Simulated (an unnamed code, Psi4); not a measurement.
# C6H8 at 15 levels of theory: results, times and hardware

C6H8 (SMILES CC=C=C=CC) has 14 atoms, and is taken here as neutral and with spin multiplicity 1. A run at the CCSD(T)/def2-TZVPP level (298 basis functions) finished in 11 s in the unnamed code, on one NVIDIA H100 GPU and 2 threads of an AMD EPYC 7R13 (Zen 3).

Neighbour distances: C–C 1.26 to 1.49 Å, C–H 1.09 Å. Single points, run with the unnamed code. Each one ran with one NVIDIA H100 GPU and 2 threads of an AMD EPYC 7R13 (Zen 3).

| Method | Basis | Energy (hartree) | Correlation energy (hartree) | HOMO–LUMO gap (eV) | Wall time | Notes |
| --- | --- | --- | --- | --- | --- | --- |
| PBE-D4 | def2-TZVPP (298 functions) | −233.14373 | – | 3.49 | 9.0 s | also forces |
| r²SCAN-D4 | def2-TZVPP (298 functions) | −233.30824 | – | 3.76 | 9.0 s | also forces |
| PBE0-D4 | def2-TZVPP (298 functions) | −233.16573 | – | 5.28 | 8.5 s |  |
| ωB97M-V | def2-TZVPP (298 functions) | −233.32903 | – | 9.27 | 11 s | also forces |
| ωB97X-V | def2-TZVPP (298 functions) | −233.37228 | – | 9.44 | 12 s |  |
| B2PLYP | def2-TZVPP (298 functions) | −233.23246 | – | – | 8.5 s | 6 frozen orbitals |
| MP2 | def2-QZVPP (582 functions) | −232.89796 | −1.03040 | – | 12 s | 6 frozen orbitals |
| CCSD(T) | def2-TZVPP (298 functions) | −232.92182 | −1.06433 | – | 11 s | 6 frozen orbitals |

No ratio to PBE-D4/def2-TZVPP is drawn for the higher levels, because of different settings or a GPU on a shared host.

Neighbour distances: C–C 1.26 to 1.49 Å, C–H 1.09 Å. Single points, run with the unnamed code. Settings: def2-TZVPP (298 functions). Hardware for each run: 4 threads of an Arm Neoverse V1.

| Method | Energy (hartree) | Correlation energy (hartree) | HOMO–LUMO gap (eV) | Wall time | Notes |
| --- | --- | --- | --- | --- | --- |
| BLYP-D4 | −233.36679 | – | 3.49 | 2.6 s |  |
| RPA@PBE | −233.39728 | −1.59748 | – | 8.0 s | 6 frozen orbitals |

At the same numerical settings on the same kind of machine, RPA@PBE took about 3.1 times as long as BLYP-D4.

Neighbour distances: C–C 1.26 to 1.49 Å, C–H 1.09 Å. Single points, computed with Psi4 1.11. Settings: 6-31G* (100 functions).

| Method | Energy (hartree) | Correlation energy (hartree) | HOMO–LUMO gap (eV) | Dipole (D) | Hardware | Notes |
| --- | --- | --- | --- | --- | --- | --- |
| PBE | −233.03795 | – | 3.55 | 0.40 | 1 thread, Intel Xeon Platinum 8259CL (Cascade Lake) |  |
| M06-L | −233.32456 | – | 3.79 | 0.37 | 1 thread, Intel Xeon Platinum 8259CL (Cascade Lake) | also forces |
| HF | −231.76764 | – | 11.18 | 0.29 | 1 thread, Intel Xeon 6975P-C (Granite Rapids) | also forces |
| BHLYP | −233.20456 | – | 7.27 | 0.33 | 1 thread, Intel Xeon Platinum 8259CL (Cascade Lake) | also forces |
| DSD-PBEP86 | −232.79693 | – | – | – | 1 thread, Intel Xeon Platinum 8259CL (Cascade Lake) | 6 frozen orbitals; density fitting for correlation |
| MP2 | −232.51991 | −0.75227 | – | – | 1 thread, Intel Xeon 6975P-C (Granite Rapids) | 6 frozen orbitals |

The CCSD(T)/def2-TZVPP run was launched with `dft run in.yaml --threads 2 --pin off --events-out ev --progress --plain --max-ram 32768MiB --backend cuda --devices 0, --max-vram 18GiB`.

Times are wall-clock times, each measured once on a host shared with other jobs, which makes it rough. Other jobs may have used the GPU too. The unnamed code was a development build of December 2026, and later builds may differ in speed. Unless noted, its times include a search for a lower state from other starts. The results hold for the settings shown, and need not be converged.
